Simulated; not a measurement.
# Al2H6 at 3 levels of theory: results, times and hardware

Al2H6 has 8 atoms, and is taken here as neutral and with spin multiplicity 3, which need not be its ground state. A run at the PBE0-D4/def2-TZVP level (110 basis functions) finished in 3.3 s, on 4 threads of an Arm Neoverse V1. Every run below took under ten seconds.

Neighbour distances: Al–Al 2.60 Å, Al–H 1.58 to 1.74 Å. Single points, run with an electronic-structure code. Settings: def2-TZVP (110 functions); unrestricted; no search from other starts. Hardware for each run: 4 threads of an Arm Neoverse V1.
- PBE-D4 (started from an earlier run): 1.3 s; energy −487.97090 hartree
- r²SCAN-D4 (started from an earlier run): 3.1 s; energy −488.19473 hartree
- PBE0-D4: 3.3 s; energy −488.00348 hartree

No ratio to PBE-D4 is drawn for r²SCAN-D4 or PBE0-D4, because of different settings or a start from an earlier run.

The PBE0-D4 run was launched with `dft run in.yaml --threads 4 --pin off --events-out ev --progress --plain --max-ram 3916MiB`.

Each time is the wall time of a single run on a host shared with other jobs, which makes it rough. The times of the program are those of a development build of December 2026. Results belong to these settings; their convergence is not shown here.
